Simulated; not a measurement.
# The cost of calculations on ZnSiH4TeS

ZnSiH4TeS has 8 atoms, and is taken here with a charge of −1 and with spin multiplicity 2. A run at the r²SCAN0-D4/x2c-TZVPPall level (264 basis functions) finished in 87 s, on 4 threads of an Intel Xeon Platinum 8488C (Sapphire Rapids). Every run below took under five minutes.

Neighbour distances include: Zn–Te 3.02 Å, Si–Te 2.54 Å, Zn–S 2.24 Å, Si–S 2.09 Å. Single point with forces, run with an electronic-structure code. Settings: x2c-TZVPPall (264 functions); unrestricted. r²SCAN0-D4 took 87 s on 4 threads of an Intel Xeon Platinum 8488C (Sapphire Rapids). Result: energy −9281.36146 hartree.

Another geometry was used too. Neighbour distances include: Zn–Te 3.05 Å, Si–Te 2.77 Å, Zn–S 2.26 Å, Si–S 2.17 Å. The geometry need not be a minimum. Single point with forces, run with an electronic-structure code. Settings: STO-3G (67 functions); restricted open-shell. B3LYP5 took 30 s on 4 threads of an Intel Xeon Platinum 8488C (Sapphire Rapids). Result: energy −8989.54750 hartree.

The r²SCAN0-D4/x2c-TZVPPall run was launched with `dft run in.yaml --threads 4 --pin off --events-out ev --progress --plain --max-ram 10444MiB`.

Times are wall-clock times, each measured once on a shared host, where other jobs can slow it. The program was a development build of December 2026, and later builds may differ in speed. Unless noted, its times include a search for a lower state from other starts. The results hold for the settings shown, and need not be converged.
